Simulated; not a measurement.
How long does r²SCAN take for TiGeS3?

The system is a crystal of composition TiGeS3. A run at the r²SCAN level (5 atoms, 8×8×6 k mesh) finished in 57 s, on 1 thread of an Arm Neoverse V2. Every run below took under a minute.

Cell: 5 atoms, space group P4mm, edges of 4.666, 4.666 and 6.356 Å, angles of 90°, 27.68 Å³ per atom. Single points, computed with an electronic-structure code. Settings: an 8×8×6 k mesh; no spin polarisation. Each run used 1 thread of an Arm Neoverse V2.

Method  Basis        Gap (eV)  Pressure (GPa)  Largest force (eV/Å)  Wall time  Notes
PBE     PAW, 420 eV  0.29      –               –                     40 s       started from an earlier run; also bands on a path
r²SCAN  PAW, 500 eV  0.57      −0.9            0.229                 57 s       also forces and stress

No ratio is drawn from the two times, since the runs differ in settings.

The r²SCAN run was launched with:
    dft run input.yaml --threads 1 --pin off --max-ram 2560MiB --backend cpu --events-out ev --progress --plain --runs-dir out

Times are wall-clock times, each measured once on a shared host, where other jobs can slow it. The program was a development build of December 2026, and later builds may differ in speed. Gaps are read on the k mesh, which can miss the band edges. Results belong to these settings; their convergence is not shown here.
